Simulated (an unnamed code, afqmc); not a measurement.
# Al2S: results and run times by method

Al2S has 3 atoms, and is taken here as neutral and with spin multiplicity 3, which need not be its ground state. A run at the CCSD(T)/def2-QZVPP level (210 basis functions) finished in 7.9 min in the unnamed code, on 4 threads of an Arm Neoverse V2.

Neighbour distances: Al–S 2.17 to 2.19 Å. The geometry need not be a minimum. Single points, computed with the unnamed code.

| Method | Basis | Energy (hartree) | Correlation energy (hartree) | Wall time | Hardware | Notes |
| --- | --- | --- | --- | --- | --- | --- |
| BLYP | cc-pVDZ (54 functions) | −883.02406 | – | 10 s | 1 thread, Arm Neoverse V1 | unrestricted |
| PBE | cc-pVDZ (54 functions) | −882.57608 | – | 9.0 s | 1 thread, Arm Neoverse V1 | unrestricted |
| B97M-V | cc-pVDZ (54 functions) | −882.79400 | – | 43 s | 1 thread, Arm Neoverse V1 | unrestricted |
| r²SCAN | cc-pVDZ (54 functions) | −882.93008 | – | 53 s | 1 thread, Arm Neoverse V1 | unrestricted |
| HF | cc-pVDZ (54 functions) | −881.35381 | – | 2.4 s | 1 thread, Arm Neoverse V1 | unrestricted |
| B3LYP | cc-pVDZ (54 functions) | −883.06396 | – | 7.5 s | 1 thread, Arm Neoverse V1 | unrestricted |
| PBE0 | cc-pVDZ (54 functions) | −882.64397 | – | 8.5 s | 1 thread, Arm Neoverse V1 | unrestricted |
| ωB97M-V | cc-pVDZ (54 functions) | −882.95335 | – | 26 s | 1 thread, Arm Neoverse V1 | unrestricted |
| B2PLYP | cc-pVDZ (54 functions) | −882.62893 | – | 7.5 s | 1 thread, Arm Neoverse V1 | 15 frozen orbitals; unrestricted |
| MP2 | cc-pVDZ (54 functions) | −881.55223 | −0.19963 | 3.9 s | 1 thread, Arm Neoverse V1 | 15 frozen orbitals; restricted open-shell |
| RPA@PBE | cc-pVDZ (54 functions) | −881.71023 | −0.41284 | 12 s | 1 thread, Arm Neoverse V1 | 15 frozen orbitals; unrestricted |
| CCSD(T) | cc-pVDZ (54 functions) | −881.59341 | −0.23960 | 16 s | 1 thread, Arm Neoverse V1 | 15 frozen orbitals; unrestricted |
| CCSD(T) | def2-TZVPP (126 functions) | −881.67696 | −0.30394 | 30 s | 1 × NVIDIA H100 + 2 threads, AMD EPYC 7R13 (Zen 3) | 15 frozen orbitals; unrestricted |
| CCSD(T) | def2-QZVPP (210 functions) | −881.72284 | −0.32580 | 7.9 min | 4 threads, Arm Neoverse V2 | 15 frozen orbitals; unrestricted |
| CCSDT(Q) | cc-pVDZ (54 functions) | −881.60168 | −0.24787 | 56 s | 1 thread, Arm Neoverse V1 | 15 frozen orbitals; unrestricted |

No ratio to PBE/cc-pVDZ is drawn for the higher levels, because of different hardware or settings or searches for a lower state. CCSDT(Q)/cc-pVDZ lies 8.27 millihartree below CCSD(T)/cc-pVDZ. The T1 diagnostic reaches 0.094, so coupled cluster is less dependable here than usual.

The geometry is the same as above. Single point, run with afqmc (an in-house AFQMC program). Settings: cc-pVDZ (54 functions); unrestricted; 12 correlated electrons; integrals made beforehand. AFQMC/CISD (phaseless, with the CISD trial state; statistical error 0.72 millihartree) result: energy −881.59653 hartree.

The CCSD(T)/def2-QZVPP run was launched with `dft run in.yaml --threads 4 --pin off --events-out ev --progress --plain --max-ram 9574MiB`.

Times are wall-clock times, each measured once on a shared host, where other jobs can slow it. Other jobs may have used the GPU too. The times of the unnamed code are those of a development build of December 2026. Unless noted, its times include a search for a lower state from other starts. Results belong to these settings; their convergence is not shown here.
